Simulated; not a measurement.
# SnGeNH5O: results and run times by method

SnGeNH5O has 9 atoms, and is taken here as neutral and with spin multiplicity 1. A run at the CCSD(T)/def2-SVP level (111 basis functions) needed 23 s, on 2 threads of an Intel Xeon Platinum 8375C (Ice Lake). Every run below took under a minute.

Neighbour distances include: Sn–O 2.21 Å, Sn–N 2.27 Å, Ge–O 2.00 Å, Ge–N 2.05 Å. Single points, run with an electronic-structure code. Settings: core potential. Hardware for each run: 2 threads of an Intel Xeon Platinum 8375C (Ice Lake).

| Method | Basis | Energy (hartree) | Correlation energy (hartree) | Wall time | Notes |
| --- | --- | --- | --- | --- | --- |
| MP2 | def2-TZVPP (230 functions) | −2422.07086 | −1.03085 | 11 s | 15 frozen orbitals |
| CCSD(T) | def2-SVP (111 functions) | −2421.34952 | −0.74399 | 23 s | 15 frozen orbitals |

No cost ratio is given, since the runs differ in settings.

Another geometry was used too. Neighbour distances include: Sn–O 2.29 Å, Sn–N 2.28 Å, Ge–O 2.06 Å, Ge–N 2.12 Å. Single point, computed with an electronic-structure code. Settings: def2-SVP (111 functions); no search from other starts; core potential. r²SCAN-D4 took 1.6 s on 2 threads of an Intel Xeon Platinum 8375C (Ice Lake). Result: energy −2423.96547 hartree, HOMO–LUMO gap 3.38 eV.

The CCSD(T)/def2-SVP run was launched with `dft run input.yaml --threads 2 --pin off --max-ram 4350MiB --events-out events.jsonl --progress --plain --runs-dir runs`.

Each time is the wall time of a single run on a shared host, where other jobs can slow it. The program was a development build of December 2026, and later builds may differ in speed. Unless noted, its times include a search for a lower state from other starts. Results belong to these settings; their convergence is not shown here.
